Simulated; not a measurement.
# What HF and r²SCAN cost for SnSi2NH3

SnSi2NH3 (SMILES N1[SiH]=[Sn]=[SiH]1) has 7 atoms, and is taken here as neutral and with spin multiplicity 1. A run at the r²SCAN-D4/def2-SVP level (91 basis functions) took 1.6 s, on 1 thread of an Intel Xeon 6975P-C (Granite Rapids). Every run below took under ten seconds.

Neighbour distances: Sn–Si 2.48 Å, Si–N 1.75 Å, Si–H 1.47 Å, N–H 1.01 Å. Single points, run with an electronic-structure code. Each one ran with 1 thread of an Intel Xeon 6975P-C (Granite Rapids).
- r²SCAN-D4 (def2-SVP, 91 functions; no search from other starts; core potential): 1.6 s; energy −849.57152 hartree, HOMO–LUMO gap 0.52 eV
- HF (STO-3G, 53 functions): 0.58 s; energy −6589.86346 hartree

No ratio is drawn from the two times, since the runs differ in settings.

The r²SCAN-D4/def2-SVP run was launched with `dft run input.yaml --threads 1 --pin off --max-ram 2610MiB --events-out events.jsonl --progress --plain --runs-dir runs`.

Times are wall-clock times, each measured once on a shared host, where other jobs can slow it. The program was a development build of December 2026, and later builds may differ in speed. Unless noted, its times include a search for a lower state from other starts. The results hold for the settings shown, and need not be converged.
